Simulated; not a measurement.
Timings for CH5ClOSn: PBE, CCSD(T) and more

CH5ClOSn (SMILES O[CH2][SnH2][Cl]) has 9 atoms, and is taken here as neutral and with spin multiplicity 1. A run at the CCSD(T)/def2-TZVPP level (224 basis functions) finished in 2.4 min, on 4 threads of an Arm Neoverse V1. Every run below took under five minutes.

Neighbour distances include: Sn–Cl 2.34 Å, Sn–C 2.15 Å, C–O 1.41 Å, Sn–H 1.70 to 1.71 Å. Single points, run with an electronic-structure code. Settings: core potential. Hardware for each run: 4 threads of an Arm Neoverse V1.

Method     Basis                       Energy (hartree)  Correlation energy (hartree)  HOMO–LUMO gap (eV)  Dipole (D)  Wall time  Notes
PBE-D4     def2-TZVPP (224 functions)  −790.58922        –                             5.31                3.36        2.2 s      also forces
r²SCAN-D4  def2-TZVPP (224 functions)  −790.90248        –                             5.95                3.46        4.3 s      also forces
PBE0-D4    def2-TZVPP (224 functions)  −790.64363        –                             7.53                –           2.5 s
ωB97M-V    def2-TZVPP (224 functions)  −790.79154        –                             11.36               3.43        11 s       also forces
ωB97X-V    def2-TZVPP (224 functions)  −790.79205        –                             11.79               –           7.5 s
B2PLYP     def2-TZVPP (224 functions)  −790.48474        –                             –                   –           4.8 s      11 frozen orbitals
MP2        def2-QZVPP (416 functions)  −789.78673        −1.19747                      –                   –           17 s       11 frozen orbitals
CCSD(T)    def2-TZVPP (224 functions)  −789.56852        −0.99985                      –                   –           2.4 min    11 frozen orbitals

At the same numerical settings on the same kind of machine, r²SCAN-D4/def2-TZVPP took about 2.0 times as long as PBE-D4/def2-TZVPP, and ωB97M-V/def2-TZVPP about 4.8 times. No ratio to PBE-D4/def2-TZVPP is drawn for the other higher levels, since the runs differ in settings.

The CCSD(T)/def2-TZVPP run was launched with:
    dft run in.yaml --threads 4 --pin off --events-out ev --progress --plain --max-ram 10444MiB

Each time is the wall time of a single run on a shared host, where other jobs can slow it. The times of the program are those of a development build of December 2026. Unless noted, its times include a search for a lower state from other starts. The results hold for the settings shown, and need not be converged.
